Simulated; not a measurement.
# Timings for AuPb3: PBE and r²SCAN

The system is a crystal of composition AuPb3. A run at the r²SCAN level (4 atoms, 10×10×10 k mesh) took 87 s, on 1 thread of an Arm Neoverse V2. Every run below took under five minutes.

Cell: 4 atoms, space group Pm-3m, edges of 4.815 Å, angles of 90°, 27.91 Å³ per atom. Single points with forces and stress, run with an electronic-structure code. Settings: no spin polarisation. Each run used 1 thread of an Arm Neoverse V2.
- PBE (plane waves to 420 eV with PAW; 4×4×4 mesh): 2.3 s; no gap, pressure 0.4 GPa
- r²SCAN (plane waves to 500 eV with PAW; 10×10×10 mesh; also bands on a path, DOS, Bader charges, populations and fields on a grid): 87 s; no gap, pressure −1.5 GPa

No cost ratio is given, since the runs differ in settings.

The r²SCAN run was launched with `dft run input.yaml --threads 1 --pin off --max-ram 3072MiB --backend cpu --events-out ev --progress --plain --runs-dir out`.

Each time is the wall time of a single run on a shared host, where other jobs can slow it. The program was a development build of December 2026, and later builds may differ in speed. Results belong to these settings; their convergence is not shown here.
